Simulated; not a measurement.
How long does CCSD(T) take for C2H9AlSSi?

C2H9AlSSi (SMILES [CH3][Al]([CH3])[S][SiH3]) has 14 atoms, and is taken here as neutral and with spin multiplicity 1. A run at the CCSD(T)/def2-TZVPP level (314 basis functions) needed 20 min, on 4 threads of an Arm Neoverse V1.

Neighbour distances include: Si–S 2.13 Å, Al–S 2.20 Å, Al–C 1.95 Å, Si–H 1.48 to 1.49 Å. Single points, run with an electronic-structure code. Each one ran with 4 threads of an Arm Neoverse V1.

Method        Basis                       Energy (hartree)  Correlation energy (hartree)  HOMO–LUMO gap (eV)  Dipole (D)  Wall time  Notes
BLYP-D4       def2-TZVPP (314 functions)  −1011.84840       –                             4.83                –           4.1 s
revPBE-D4     def2-TZVPP (314 functions)  −1011.70337       –                             4.95                –           3.8 s
B97M-V        def2-TZVPP (314 functions)  −1011.66027       –                             5.45                –           17 s
r²SCAN-D4     def2-TZVPP (314 functions)  −1011.75916       –                             5.48                1.68        9.5 s      also forces
CAM-B3LYP-D4  def2-TZVPP (314 functions)  −1011.86722       –                             9.02                –           7.5 s
HSE06-D4      def2-TZVPP (314 functions)  −1011.39213       –                             6.04                –           7.0 s
PBE0-D4       def2-TZVPP (314 functions)  −1011.41840       –                             6.81                –           6.5 s
B2PLYP        def2-TZVPP (314 functions)  −1011.43980       –                             –                   –           11 s       17 frozen orbitals
MP2           def2-QZVPP (594 functions)  −1010.33294       −0.79475                      –                   –           46 s       17 frozen orbitals
RPA@PBE       def2-TZVPP (314 functions)  −1010.76552       −1.31965                      –                   –           10 s       17 frozen orbitals
CCSD(T)       def2-TZVPP (314 functions)  −1010.35000       −0.84279                      –                   –           20 min     17 frozen orbitals

On like hardware and at like settings, B2PLYP/def2-TZVPP took about 2.7 times as long as BLYP-D4/def2-TZVPP, RPA@PBE/def2-TZVPP about 2.4 times and CCSD(T)/def2-TZVPP about 290 times. No ratio to BLYP-D4/def2-TZVPP is drawn for r²SCAN-D4/def2-TZVPP or MP2/def2-QZVPP, since the runs differ in settings.

The CCSD(T)/def2-TZVPP run was launched with:
    dft run in.yaml --threads 4 --pin off --events-out ev --progress --plain --max-ram 10444MiB

Each time is the wall time of a single run on a host shared with other jobs, which makes it rough. The program was a development build of December 2026, and later builds may differ in speed. Unless noted, its times include a search for a lower state from other starts. The results hold for the settings shown, and need not be converged.
